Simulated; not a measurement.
# How long does CCSD(T) take for BNH4SeF2?

BNH4SeF2 has 9 atoms, and is taken here as neutral and with spin multiplicity 1. A run at the CCSD(T)/def2-TZVPP level (228 basis functions) needed 68 s, on 8 threads of a virtual AMD Turin.

Neighbour distances include: B–Se 2.06 Å, B–F 1.37 Å, B–N 1.66 Å, Se–H 1.47 Å. The geometry need not be a minimum. Single points, computed with an electronic-structure code. Hardware for each run: 8 threads of a virtual AMD Turin.

| Method | Basis | Energy (hartree) | Correlation energy (hartree) | HOMO–LUMO gap (eV) | Wall time | Notes |
| --- | --- | --- | --- | --- | --- | --- |
| BLYP-D4 | def2-TZVPP (228 functions) | −2683.54058 | – | – | 1.3 s |  |
| PBE-D4 | def2-TZVPP (228 functions) | −2682.88897 | – | – | 1.3 s |  |
| B97M-V | def2-TZVPP (228 functions) | −2683.03524 | – | – | 3.0 s |  |
| r²SCAN-D4 | def2-TZVPP (228 functions) | −2683.40809 | – | – | 1.7 s |  |
| HF | STO-3G (42 functions) | −2650.20237 | – | – | 0.40 s |  |
| B3LYP-D4 | def2-TZVPP (228 functions) | −2683.59683 | – | – | 1.7 s |  |
| PBE0-D4 | def2-TZVPP (228 functions) | −2682.97719 | – | 6.20 | 1.9 s |  |
| ωB97M-V | def2-TZVPP (228 functions) | −2683.32619 | – | – | 3.9 s |  |
| B2PLYP | def2-TZVPP (228 functions) | −2682.99278 | – | – | 3.5 s | 13 frozen orbitals |
| MP2 | def2-QZVPP (437 functions) | −2682.02260 | −1.48423 | – | 12 s | 13 frozen orbitals |
| RPA@PBE | def2-TZVPP (228 functions) | −2682.10951 | −1.69381 | – | 3.4 s | 13 frozen orbitals |
| CCSD(T) | def2-TZVPP (228 functions) | −2681.64464 | −1.16583 | – | 68 s | 13 frozen orbitals |

On like hardware and at like settings, B2PLYP/def2-TZVPP took about 2.8 times as long as PBE-D4/def2-TZVPP, RPA@PBE/def2-TZVPP about 2.7 times and CCSD(T)/def2-TZVPP about 54 times. No ratio to PBE-D4/def2-TZVPP is drawn for MP2/def2-QZVPP, since the runs differ in settings.

The CCSD(T)/def2-TZVPP run was launched with `dft run in.yaml --threads 8 --pin off --events-out ev --progress --plain --max-ram 19148MiB`.

Times are wall-clock times, each measured once on a shared host, where other jobs can slow it. The times of the program are those of a development build of December 2026. Unless noted, its times include a search for a lower state from other starts. Results belong to these settings; their convergence is not shown here.
